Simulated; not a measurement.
# The cost of calculations on CH4FNOSi

CH4FNOSi has 9 atoms, and is taken here with a charge of +1 and with spin multiplicity 2. A run at the RPA@PBE/cc-pVTZ level (210 basis functions) took 18 s, on 2 threads of an Arm Neoverse V1. Every run below took under a minute.

Neighbour distances include: Si–F 1.61 Å, Si–C 1.90 Å, C–O 1.22 Å, C–N 1.35 Å. Single point, computed with an electronic-structure code. Settings: def2-TZVPP (222 functions); unrestricted. revPBE0 took 13 s on 2 threads of an Arm Neoverse V1. Result: energy −559.48706 hartree.

Another geometry was used too. Neighbour distances include: Si–F 1.71 Å, Si–C 2.08 Å, C–O 1.26 Å, C–N 1.47 Å. The geometry need not be a minimum. Single point, computed with an electronic-structure code. Settings: cc-pVTZ (210 functions); unrestricted. RPA@PBE (9 frozen orbitals) took 18 s on 2 threads of an Arm Neoverse V1. Result: energy −558.13558 hartree, correlation energy −1.54257 hartree.

The RPA@PBE/cc-pVTZ run was launched with `dft run in.yaml --threads 2 --pin off --events-out ev --progress --plain --max-ram 4352MiB`.

Each time is the wall time of a single run on a host shared with other jobs, which makes it rough. The program was a development build of December 2026, and later builds may differ in speed. Unless noted, its times include a search for a lower state from other starts. Results belong to these settings; their convergence is not shown here.
